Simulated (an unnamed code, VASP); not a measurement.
# What PBE and HSE06 cost for Ga16N16H

The system is a supercell of composition Ga16N16H. A run at the HSE06 level (33 atoms, 1×1×1 shifted k mesh) took 2.1 min in the unnamed code, on 8 threads of an Arm Neoverse V1, building on an earlier run.

Cell: 33 atoms, edges of 6.437, 6.437 and 10.487 Å, angles of 90°, 90° and 120°, 11.40 Å³ per atom. Single points with forces, computed with the unnamed code. Settings: a 1×1×1 shifted k mesh; spin-polarised; total moment held. Each one ran with 8 threads of an Arm Neoverse V1.

| Method | Basis | Gap (eV) | Largest force (eV/Å) | Net moment (μB) | Wall time | Notes |
| --- | --- | --- | --- | --- | --- | --- |
| PBE | PAW (an earlier set), 550 eV | 0.77 | 0.008 | 1.00 | 13 s |  |
| r²SCAN | PAW (an earlier set), 500 eV | 1.30 | 0.425 | 1.00 | 17 s |  |
| HSE06 | PAW (an earlier set), 420 eV | 1.88 | 0.438 | 1.00 | 2.1 min | started from an earlier run; also populations, field gradients and analysis of states |

No ratio to PBE is drawn for r²SCAN or HSE06, since the runs differ in settings. At one k point in this cell, the results of HSE06 may be off.

Cell: 33 atoms, edges of 6.437, 6.437 and 10.487 Å, angles of 90°, 90° and 120°, 11.40 Å³ per atom. Its atoms' positions may differ from those above. Single points with forces, stress and populations, computed with VASP 6.6.1. Settings: plane waves to 520 eV with PAW (Ga_d, H, N); a 1×1×1 k mesh; spin-polarised; total moment held.

| Method | Pressure (GPa) | Largest force (eV/Å) | Net moment (μB) | Hardware | Notes |
| --- | --- | --- | --- | --- | --- |
| PBE | 6.8 | 0.035 | 1.00 | 1 MPI rank, Intel Xeon | also fields on a grid |
| PBE0 | −0.1 | 0.243 | 1.00 | 1 × NVIDIA H100 + 4 MPI ranks, AMD EPYC 7R13 (Zen 3) | PRECFOCK = Fast |

The HSE06 run was launched with `dft run input.yaml --threads 8 --pin off --max-ram 18841MiB --backend cpu --events-out ev --progress --plain --runs-dir out`.

Each time is the wall time of a single run on a host shared with other jobs, which makes it rough. The times of the unnamed code are those of a development build of December 2026. With spin, its times can include a search for a lower state. Gaps lie between the cell's highest filled and lowest empty level on the k mesh. The 1×1×1 mesh is coarse, and a denser one would cost more. Results belong to these settings; their convergence is not shown here.
